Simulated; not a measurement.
# The cost of calculations on Al4S4Cl4

Al4S4Cl4 has 12 atoms, and is taken here with a charge of +1 and with spin multiplicity 2. A run at the PBE0-D4/def2-SVP level (216 basis functions) took 65 s, on 4 threads of an Arm Neoverse V1.

Neighbour distances: Al–Cl 2.09 Å, Al–S 2.32 Å, Al–Al 3.01 Å. Single points, run with an electronic-structure code. Settings: def2-SVP (216 functions); unrestricted; no search from other starts. Each run used 4 threads of an Arm Neoverse V1.

| Method | Energy (hartree) | Wall time | Notes |
| --- | --- | --- | --- |
| PBE-D4 | −4400.39104 | 39 s | started from an earlier run |
| PBE0-D4 | −4400.75046 | 65 s |  |
| r²SCAN0-D4 | −4401.98363 | 2.1 min | started from an earlier run |

No ratio to PBE-D4 is drawn for PBE0-D4 or r²SCAN0-D4, because of different settings or a start from an earlier run.

The PBE0-D4 run was launched with `dft run in.yaml --threads 4 --pin off --events-out ev --progress --plain --max-ram 6963MiB`.

Each time is the wall time of a single run on a host shared with other jobs, which makes it rough. The times of the program are those of a development build of December 2026. The results hold for the settings shown, and need not be converged.
